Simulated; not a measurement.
# Timings for C8La: PBE, PBE0 and more

C8La has 9 atoms, and is taken here with a charge of +1 and with spin multiplicity 3, which need not be its ground state. A run at the PBE0-D4/def2-TZVP level (288 basis functions) took 46 s, on 4 threads of an Arm Neoverse V2.

Neighbour distances: La–C 2.48 to 3.13 Å, C–C 1.24 to 1.36 Å. Single points, computed with an electronic-structure code. Settings: def2-TZVP (288 functions); unrestricted; no search from other starts; core potential. Each run used 4 threads of an Arm Neoverse V2.
- PBE-D4 (started from an earlier run): 23 s; energy −335.59812 hartree
- r²SCAN-D4 (started from an earlier run): 47 s; energy −335.78359 hartree
- PBE0-D4: 46 s; energy −335.55411 hartree

No ratio to PBE-D4 is drawn for r²SCAN-D4 or PBE0-D4, because of different settings or a start from an earlier run.

The PBE0-D4 run was launched with `dft run in.yaml --threads 4 --pin off --events-out ev --progress --plain --max-ram 4787MiB`.

Each time is the wall time of a single run on a host shared with other jobs, which makes it rough. The program was a development build of December 2026, and later builds may differ in speed. Results belong to these settings; their convergence is not shown here.
